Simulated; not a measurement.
# GeSiSb at 2 levels of theory: results, times and hardware

GeSiSb (SMILES [Si]=[Sb]#[Ge]) has 3 atoms, and is taken here as neutral and with spin multiplicity 2. A run at the r²SCAN-D4/def2-SVP level (76 basis functions) took 6.6 s, on 1 thread of an Intel Xeon 6975P-C (Granite Rapids). Every run below took under a minute.

Neighbour distances: Ge–Sb 2.43 Å, Si–Sb 2.47 Å. Single points, computed with an electronic-structure code. Settings: unrestricted. Each run used 1 thread of an Intel Xeon 6975P-C (Granite Rapids).
- r²SCAN-D4 (def2-SVP, 76 functions; no search from other starts; core potential): 6.6 s; energy −2606.39137 hartree
- HF (STO-3G, 54 functions): 12 s; energy −8588.62573 hartree

No cost ratio is given, since the runs differ in settings. ⟨S²⟩ of the unrestricted determinant reaches 1.31, against 0.75 for a pure spin state.

The r²SCAN-D4/def2-SVP run was launched with `dft run input.yaml --threads 1 --pin off --max-ram 2610MiB --events-out events.jsonl --progress --plain --runs-dir runs`.

Times are wall-clock times, each measured once on a host shared with other jobs, which makes it rough. The times of the program are those of a development build of December 2026. Unless noted, its times include a search for a lower state from other starts. Results belong to these settings; their convergence is not shown here.
